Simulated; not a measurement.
YCl: results and run times by method

The system is a crystal of composition YCl. A run at the HSE06 level (4 atoms, 6×6×6 k mesh) took 2.7 min, on 4 threads of an Intel Xeon Platinum 8259CL (Cascade Lake). Every run below took under ten minutes.

Cell: 4 atoms, space group R-3m, edges of 9.427 Å, angles of 23°, 27.97 Å³ per atom. Single points with forces, computed with an electronic-structure code. Settings: a 6×6×6 k mesh; no spin polarisation.

Method  Basis        Gap (eV)  Pressure (GPa)  Largest force (eV/Å)  Wall time  Hardware                                                Notes
PBE     PAW, 420 eV  none      1.6             0.149                 9.0 s      1 thread, Intel Xeon at 2.5 GHz (Skylake/Cascade Lake)  also stress
r²SCAN  PAW, 500 eV  none      1.5             0.196                 12 s       1 thread, Arm Neoverse V2                               also stress
HSE06   PAW, 600 eV  none      –               0.220                 2.7 min    4 threads, Intel Xeon Platinum 8259CL (Cascade Lake)
PBE0    PAW, 420 eV  none      2.2             0.265                 53 s       1 × NVIDIA H100 + 2 threads, AMD EPYC 7R13 (Zen 3)      also stress and fields on a grid

No ratio to PBE is drawn for r²SCAN, HSE06 or PBE0, since the runs differ in hardware and settings.

The starting cell is the same as above. Relaxations of cell and atoms, run with an electronic-structure code. Settings: no spin polarisation.

Method      Basis        k mesh    Relaxed volume (Å³/atom)  Gap (eV)  Wall time  Hardware
PBE-D3(BJ)  PAW, 420 eV  15×15×15  27.49                     none      5.7 min    1 thread, Arm Neoverse V1
r²SCAN      PAW, 500 eV  12×12×12  29.31                     none      3.3 min    1 thread, Intel Xeon 6975P-C (Granite Rapids)

No ratio is drawn from the two times, since the runs differ in hardware and settings.

The HSE06 run was launched with:
    dft run input.yaml --threads 4 --pin off --max-ram 12288MiB --backend cpu --events-out ev --progress --plain --runs-dir out

Times are wall-clock times, each measured once on a shared host, where other jobs can slow it. Other jobs may have used the GPU too. The program was a development build of December 2026, and later builds may differ in speed. Results belong to these settings; their convergence is not shown here.
